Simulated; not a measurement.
# The cost of calculations on C2H7AlO3Zn

C2H7AlO3Zn has 14 atoms, and is taken here as neutral and with spin multiplicity 1. A run at the CCSD(T)/def2-TZVP level (263 basis functions) took 6.5 s, on one NVIDIA H100 GPU and 4 threads of an AMD EPYC 7R13 (Zen 3). Every run below took under ten minutes.

Neighbour distances include: Zn–O 1.77 Å, Zn–C 1.94 Å, Al–O 1.68 to 1.70 Å, C–C 1.53 Å. Single points, run with an electronic-structure code. Settings: def2-TZVPP.

| Method | Energy (hartree) | Dipole (D) | Wall time | Hardware | Notes |
| --- | --- | --- | --- | --- | --- |
| LDA | −2321.96331 | 1.51 | 2.2 s | 8 threads, Intel Xeon Platinum 8259CL (Cascade Lake) | also forces |
| PBE-D4 | −2327.52160 | 1.45 | 2.9 s | 8 threads, Intel Xeon Platinum 8259CL (Cascade Lake) | also forces |
| B97M-V | −2327.78370 | 1.41 | 9.2 s | 8 threads, Intel Xeon Platinum 8259CL (Cascade Lake) | also forces |
| r²SCAN-D4 | −2328.07531 | 1.45 | 4.8 s | 8 threads, Intel Xeon Platinum 8259CL (Cascade Lake) | also forces |
| B3LYP-D4 | −2328.36542 | 1.49 | 6.0 s | 8 threads, Intel Xeon Platinum 8259CL (Cascade Lake) | also forces |
| PBE0-D4 | −2327.56996 | 1.47 | 6.3 s | 8 threads, Intel Xeon Platinum 8259CL (Cascade Lake) | also forces |
| ωB97M-V | −2328.04827 | 1.40 | 12 s | 8 threads, Intel Xeon Platinum 8259CL (Cascade Lake) | also forces |
| B2PLYP | −2327.76161 | – | 7.2 s | 8 threads, Intel Xeon Platinum 8259CL (Cascade Lake) |  |
| MP2 | −2326.45454 | – | 5.7 s | 8 threads, Intel Xeon Platinum 8259CL (Cascade Lake) |  |
| CCSD(T) | −2326.15913 | – | 4.9 min | 8 threads, Intel Xeon 6975P-C (Granite Rapids) |  |

At the same numerical settings on the same kind of machine, r²SCAN-D4 took about 1.7 times as long as PBE-D4, and ωB97M-V about 4.0 times. No ratio to PBE-D4 is drawn for B2PLYP, MP2 or CCSD(T), since the runs differ in hardware or settings.

Neighbour distances include: Zn–O 1.77 Å, Zn–C 1.94 Å, Al–O 1.68 to 1.70 Å, C–C 1.53 Å. Single points, computed with an electronic-structure code. Hardware for each run: one NVIDIA H100 GPU and 4 threads of an AMD EPYC 7R13 (Zen 3).

| Method | Basis | Energy (hartree) | Wall time |
| --- | --- | --- | --- |
| B2PLYP | def2-TZVPP | −2327.66240 | 5.2 s |
| MP2 | def2-TZVPP | −2326.12416 | 3.1 s |
| CCSD(T) | def2-TZVP (263 functions) | −2326.05608 | 6.5 s |

No ratio to B2PLYP/def2-TZVPP is drawn for MP2/def2-TZVPP or CCSD(T)/def2-TZVP, because of different settings or a GPU on a shared host.

The CCSD(T)/def2-TZVPP run was launched with `dft run input.yaml --threads 8 --pin off --max-ram 18432MiB --backend cpu --events-out ev --progress --plain --runs-dir out`.

Each time is the wall time of a single run on a host shared with other jobs, which makes it rough. Other jobs may have used the GPU too. The times of the program are those of a development build of December 2026. Unless noted, its times include a search for a lower state from other starts. Results belong to these settings; their convergence is not shown here.
